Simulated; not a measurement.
# What PBE and CCSD(T) cost for BHSF

BHSF (SMILES FB[S]) has 4 atoms, and is taken here as neutral and with spin multiplicity 2. A run at the CCSD(T)/def2-TZVPP level (118 basis functions) took 2.0 min, on 2 threads of an Arm Neoverse V1. Every run below took under five minutes.

Neighbour distances: B–S 1.76 Å, B–F 1.33 Å, B–H 1.18 Å. The geometry need not be a minimum. Single points with forces, computed with an electronic-structure code. Settings: def2-TZVPP (118 functions); unrestricted. Hardware for each run: 2 threads of an Arm Neoverse V1.
- PBE-D4: 2.3 s; energy −523.27687 hartree, dipole 0.57 D
- r²SCAN-D4: 5.0 s; energy −523.49925 hartree, dipole 0.59 D
- PBE0-D4: 2.7 s; energy −523.31374 hartree, dipole 0.66 D
- ωB97M-V: 15 s; energy −523.52420 hartree, dipole 0.64 D
- CCSD(T) (7 frozen orbitals): 2.0 min; energy −522.89188 hartree, correlation energy −0.53472 hartree

No ratio to PBE-D4 is drawn for the higher levels, because of different settings or searches for a lower state.

The CCSD(T) run was launched with `dft run in.yaml --threads 2 --pin off --events-out ev --progress --plain --max-ram 3481MiB`.

Each time is the wall time of a single run on a host shared with other jobs, which makes it rough. The program was a development build of December 2026, and later builds may differ in speed. Unless noted, its times include a search for a lower state from other starts. Results belong to these settings; their convergence is not shown here.
